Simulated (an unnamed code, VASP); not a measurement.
What PBE and G₀W₀@PBE cost for K2IBr

The system is a crystal of composition K2IBr. A run at the G₀W₀@PBE level (4 atoms, 4×4×4 k mesh) finished in 28 min in the unnamed code, on 2 threads of an Arm Neoverse V1.

Cell: 4 atoms, space group R-3m, edges of 8.398 Å, angles of 33.5°, 40.11 Å³ per atom. Single points, computed with the unnamed code. Settings: no spin polarisation.

Method    Basis        k mesh  Gap (eV)  Pressure (GPa)  Largest force (eV/Å)  Wall time  Hardware                                                 Notes
PBE       PAW, 420 eV  6×6×6   3.84      0.6             0.010                 9.4 s      2 threads, Intel Xeon at 2.5 GHz (Skylake/Cascade Lake)  also forces, stress and bands on a path
r²SCAN    PAW, 500 eV  6×6×6   4.44      0.0             0.000                 15 s       2 threads, Intel Xeon at 2.5 GHz (Skylake/Cascade Lake)  also forces and stress
HSE06     PAW, 420 eV  4×4×4   4.85      0.3             0.011                 2.7 min    4 threads, Arm Neoverse N1                               also forces, stress and bands on a path
G₀W₀@PBE  PAW, 420 eV  4×4×4   6.08      –               –                     28 min     2 threads, Arm Neoverse V1                               603 empty bands; screening to 140 eV; contour deformation

No ratio to PBE is drawn for r²SCAN, HSE06 or G₀W₀@PBE, since the runs differ in hardware or settings. The 6.08 eV of G₀W₀@PBE is a quasiparticle gap; its starting point has 3.84 eV.

The cell is the same as above. Single points, run with VASP 6.6.1. Settings: no spin polarisation.

Method    Basis                               k mesh  Gap (eV)  Pressure (GPa)  Largest force (eV/Å)  Hardware                                                 Notes
PBE       PAW (Br, I, K_sv), 520 eV           6×6×6   3.83      0.6             0.010                 1 MPI rank, Intel Xeon Platinum 8259CL (Cascade Lake)    also forces and stress
r²SCAN    PAW (Br, I, K_sv), 520 eV           6×6×6   4.44      0.0             0.001                 1 MPI rank, Intel Xeon Platinum 8259CL (Cascade Lake)    also forces and stress
HSE06     PAW (Br, I, K_sv), 520 eV           4×4×4   4.84      0.4             0.012                 2 MPI ranks, AMD EPYC 7R43 (Zen 3)                       also forces and stress
G₀W₀@PBE  PAW (Br_GW, I_GW, K_sv_GW), 500 eV  4×4×4   5.92      –               –                     1 MPI rank, Intel Xeon Platinum 8488C (Sapphire Rapids)  276 bands; screening to 80 eV; PRECFOCK = Fast

The gap is 0.61 eV wider with r²SCAN than with PBE. The 5.92 eV of G₀W₀@PBE is a quasiparticle gap; its starting point has 3.83 eV.

The G₀W₀@PBE (unnamed code) run was launched with:
    dft run input.yaml --threads 2 --pin off --max-ram 3686MiB --backend cpu --events-out ev --progress --plain --runs-dir out

Each time is the wall time of a single run on a shared host, where other jobs can slow it. The times of the unnamed code are those of a development build of December 2026. Gaps are read on the k mesh, which can miss the band edges. The results hold for the settings shown, and need not be converged.
